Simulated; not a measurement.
# Timings for ZrFe3: PBE, HSE06 and more

The system is a crystal of composition ZrFe3. A run at the HSE06 level (4 atoms, 6×6×6 k mesh) took 2.5 min, on 2 threads of an Arm Neoverse V2. Every run below took under five minutes.

Cell: 4 atoms, space group Pm-3m, edges of 3.822 Å, angles of 90°, 13.95 Å³ per atom. Single points with forces, stress and populations, run with an electronic-structure code. Settings: spin-polarised. Hardware for each run: 2 threads of an Arm Neoverse V2.
- PBE (plane waves to 420 eV with PAW; 10×10×10 mesh): 12 s; no gap, pressure −0.1 GPa, net moment 5.71 μB
- r²SCAN (plane waves to 500 eV with PAW; 10×10×10 mesh; also fields on a grid): 41 s; no gap, pressure 1.0 GPa, net moment 5.78 μB
- HSE06 (plane waves to 420 eV with PAW; 6×6×6 mesh; also fields on a grid): 2.5 min; no gap, pressure 8.2 GPa, net moment 5.87 μB

No ratio to PBE is drawn for r²SCAN or HSE06, since the runs differ in settings.

The HSE06 run was launched with `dft run input.yaml --threads 2 --pin off --max-ram 2662MiB --backend cpu --events-out ev --progress --plain --runs-dir out`.

Times are wall-clock times, each measured once on a shared host, where other jobs can slow it. The program was a development build of December 2026, and later builds may differ in speed. With spin, its times can include a search for a lower state. The results hold for the settings shown, and need not be converged.
